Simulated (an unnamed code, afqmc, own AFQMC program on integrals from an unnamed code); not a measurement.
What PBE and CCSD(T) cost for SiNH2

SiNH2 has 4 atoms, and is taken here with a charge of +1 and with spin multiplicity 5, which need not be its ground state. A run at the CCSD(T)/def2-QZVPP level (187 basis functions) took 12 s in the unnamed code, on one NVIDIA H100 GPU and 2 threads of an AMD EPYC 7R13 (Zen 3).

Neighbour distances: Si–N 1.80 Å, Si–H 1.49 Å, N–H 1.02 Å. Single points, run with the unnamed code. Settings: unrestricted.

Method    Basis                       Energy (hartree)  Correlation energy (hartree)  Wall time  Hardware                                            Notes
BLYP      def2-QZVPP (187 functions)  −344.89750        –                             4.3 s      1 × NVIDIA H100 + 2 threads, AMD EPYC 7R13 (Zen 3)
PBE       def2-QZVPP (187 functions)  −344.69338        –                             6.0 s      1 × NVIDIA H100 + 2 threads, AMD EPYC 7R13 (Zen 3)
B97M-V    def2-QZVPP (187 functions)  −344.82002        –                             5.0 s      1 × NVIDIA H100 + 2 threads, AMD EPYC 7R13 (Zen 3)
r²SCAN    def2-QZVPP (187 functions)  −344.86056        –                             6.5 s      1 × NVIDIA H100 + 2 threads, AMD EPYC 7R13 (Zen 3)
HF        def2-QZVPP (187 functions)  −344.12536        –                             4.5 s      1 thread, AMD EPYC 7R13 (Zen 3)
B3LYP     def2-QZVPP (187 functions)  −344.92877        –                             5.5 s      1 × NVIDIA H100 + 2 threads, AMD EPYC 7R13 (Zen 3)
PBE0      def2-QZVPP (187 functions)  −344.72644        –                             5.5 s      1 × NVIDIA H100 + 2 threads, AMD EPYC 7R13 (Zen 3)
ωB97M-V   def2-QZVPP (187 functions)  −344.85801        –                             8.0 s      1 × NVIDIA H100 + 2 threads, AMD EPYC 7R13 (Zen 3)
B2PLYP    def2-QZVPP (187 functions)  −344.74820        –                             4.7 s      1 × NVIDIA H100 + 2 threads, AMD EPYC 7R13 (Zen 3)  6 frozen orbitals
RPA@PBE   cc-pVDZ (42 functions)      −344.38102        −0.32579                      3.3 s      1 thread, Intel Xeon at 2.5 GHz                     6 frozen orbitals
CCSD(T)   def2-QZVPP (187 functions)  −344.37040        −0.24503                      12 s       1 × NVIDIA H100 + 2 threads, AMD EPYC 7R13 (Zen 3)  6 frozen orbitals
CCSDT(Q)  cc-pVDZ (42 functions)      −344.27228        −0.18813                      45 s       1 thread, Intel Xeon at 2.5 GHz                     6 frozen orbitals

No ratio to PBE/def2-QZVPP is drawn for the higher levels, because of different hardware or settings or searches for a lower state.

The geometry is the same as above. Single point, run with afqmc (an in-house AFQMC program). Settings: cc-pVDZ (42 functions); unrestricted; 10 correlated electrons; integrals made beforehand. AFQMC/CISD (phaseless, with the CISD trial state; statistical error 0.06 millihartree) result: energy −344.27204 hartree.

The CCSD(T)/def2-QZVPP run was launched with:
    dft run in.yaml --threads 2 --pin off --events-out ev --progress --plain --max-ram 24576MiB --backend cuda --devices 0, --max-vram 18GiB

Times are wall-clock times, each measured once on a host shared with other jobs, which makes it rough. Other jobs may have used the GPU too. The times of the unnamed code are those of a development build of December 2026. Unless noted, its times include a search for a lower state from other starts. The results hold for the settings shown, and need not be converged.
